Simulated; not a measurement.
Timings for Cs9: PBE, RPA@PBE and more

Cs9 has 9 atoms, and is taken here with a charge of −1 and with spin multiplicity 1. A run at the RPA@PBE/def2-TZVPD level (288 basis functions) needed 39 s, on 4 threads of an Arm Neoverse V2, building on an earlier run.

Neighbour distances: Cs–Cs 4.96 to 6.01 Å. Single points, computed with an electronic-structure code. Settings: def2-TZVPD (288 functions); no search from other starts; core potential; started from an earlier run. Each one ran with 4 threads of an Arm Neoverse V2.

Method   Energy (hartree)  Correlation energy (hartree)  HOMO–LUMO gap (eV)  Wall time  Notes
BLYP     −181.09985        –                             0.29                20 s
PBE      −181.50081        –                             0.29                21 s       also forces
r²SCAN   −181.48662        –                             0.33                40 s
HF       −178.70435        –                             2.32                8.5 s
PBE0     −181.42205        –                             0.83                33 s
ωB97X-V  −181.27627        –                             2.48                88 s
MP2      −179.80412        −1.09971                      –                   16 s       no frozen orbitals
RPA@PBE  −180.35712        −1.69121                      –                   39 s       no frozen orbitals

No ratio to PBE is drawn for the higher levels, since the runs differ in settings.

The RPA@PBE run was launched with:
    dft run in.yaml --threads 4 --pin off --events-out ev --progress --plain --max-ram 4787MiB

Times are wall-clock times, each measured once on a host shared with other jobs, which makes it rough. The times of the program are those of a development build of December 2026. The results hold for the settings shown, and need not be converged.
